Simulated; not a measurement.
# Timings for C3H6OS: r²SCAN and r²SCAN50

C3H6OS has 11 atoms, and is taken here with a charge of +1 and with spin multiplicity 2. A run at the r²SCAN50-D3(BJ)-ATM/aug-cc-pVDZ level (173 basis functions) took 51 s, on 4 threads of an Arm Neoverse V2.

Neighbour distances: C–S 1.75 to 1.81 Å, C–O 1.20 Å, C–C 1.51 Å, C–H 1.09 to 1.11 Å. Single point, computed with an electronic-structure code. Settings: aug-cc-pVDZ (173 functions); unrestricted; scalar-relativistic. r²SCAN50-D3(BJ)-ATM took 51 s on 4 threads of an Arm Neoverse V2. Result: energy −591.87928 hartree.

Another geometry was used too. Neighbour distances: C–S 1.96 to 2.02 Å, C–O 1.34 Å, C–C 1.70 Å, C–H 1.22 to 1.24 Å. The geometry need not be a minimum. Single point with forces, run with an electronic-structure code. Settings: cc-pVTZ (238 functions); unrestricted. r²SCAN took 21 s on 4 threads of an Arm Neoverse V2. Result: energy −590.83967 hartree.

The r²SCAN50-D3(BJ)-ATM/aug-cc-pVDZ run was launched with `dft run in.yaml --threads 4 --pin off --events-out ev --progress --plain --max-ram 10444MiB`.

Each time is the wall time of a single run on a shared host, where other jobs can slow it. The times of the program are those of a development build of December 2026. Unless noted, its times include a search for a lower state from other starts. Results belong to these settings; their convergence is not shown here.
